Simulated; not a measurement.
# The cost of calculations on CuH2

CuH2 has 3 atoms, and is taken here with a charge of +1 and with spin multiplicity 1. A run at the CCSD(T)/def2-TZVPP level (92 basis functions) took 1.5 s, on 4 threads of an Intel Xeon 6975P-C (Granite Rapids), building on an earlier run.

Neighbour distances: Cu–H 1.53 Å. Single points, computed with an electronic-structure code. Settings: unrestricted.

| Method | Basis | Energy (hartree) | Correlation energy (hartree) | Wall time | Hardware | Notes |
| --- | --- | --- | --- | --- | --- | --- |
| PBE | def2-TZVPP (92 functions) | −1641.00503 | – | 24 s | 1 thread, AMD EPYC 7R13 (Zen 3) |  |
| r²SCAN | def2-TZVPP (92 functions) | −1641.23924 | – | 49 s | 1 thread, AMD EPYC 7R13 (Zen 3) |  |
| HF | def2-TZVPP (92 functions) | −1639.69812 | – | 9.0 s | 1 thread, AMD EPYC 7R13 (Zen 3) |  |
| B3LYP | def2-TZVPP (92 functions) | −1641.30336 | – | 32 s | 1 thread, AMD EPYC 7R13 (Zen 3) |  |
| PBE0 | def2-TZVPP (92 functions) | −1641.00373 | – | 29 s | 1 thread, AMD EPYC 7R13 (Zen 3) |  |
| ωB97M-V | def2-TZVPP (92 functions) | −1641.14577 | – | 58 s | 1 thread, AMD EPYC 7R13 (Zen 3) |  |
| B2PLYP | def2-TZVPP (92 functions) | −1640.95178 | – | 26 s | 1 thread, AMD EPYC 7R13 (Zen 3) | 9 frozen orbitals |
| B2PLYP | def2-QZVPP (160 functions) | −1641.00383 | – | 26 s | 1 × NVIDIA H100 + 2 threads, AMD EPYC 7R13 (Zen 3) | 9 frozen orbitals |
| RPA@PBE | def2-TZVPP (92 functions) | −1640.27808 | −0.66130 | 32 s | 1 thread, AMD EPYC 7R13 (Zen 3) | 9 frozen orbitals |

No ratio to PBE/def2-TZVPP is drawn for the higher levels, because of different hardware or settings or searches for a lower state. ⟨S²⟩ of the unrestricted determinant reaches 1.14, against 0.00 for a pure spin state.

Neighbour distances: Cu–H 1.53 Å. Single points, computed with an electronic-structure code. Settings: no search from other starts; started from an earlier run. Hardware for each run: 4 threads of an Intel Xeon 6975P-C (Granite Rapids).

| Method | Basis | Energy (hartree) | Correlation energy (hartree) | HOMO–LUMO gap (eV) | Wall time | Notes |
| --- | --- | --- | --- | --- | --- | --- |
| PBE-D4 | def2-TZVP (57 functions) | −1641.03673 | – | 1.20 | 0.15 s |  |
| CCSD(T) | def2-TZVPP (92 functions) | −1640.15376 | −0.54011 | – | 1.5 s | 9 frozen orbitals |

No cost ratio is given, since the runs differ in settings.

The CCSD(T)/def2-TZVPP run was launched with `dft run in.yaml --threads 4 --pin off --events-out ev --progress --plain --max-ram 3916MiB`.

Times are wall-clock times, each measured once on a host shared with other jobs, which makes it rough. Other jobs may have used the GPU too. The times of the program are those of a development build of December 2026. Unless noted, its times include a search for a lower state from other starts. The results hold for the settings shown, and need not be converged.
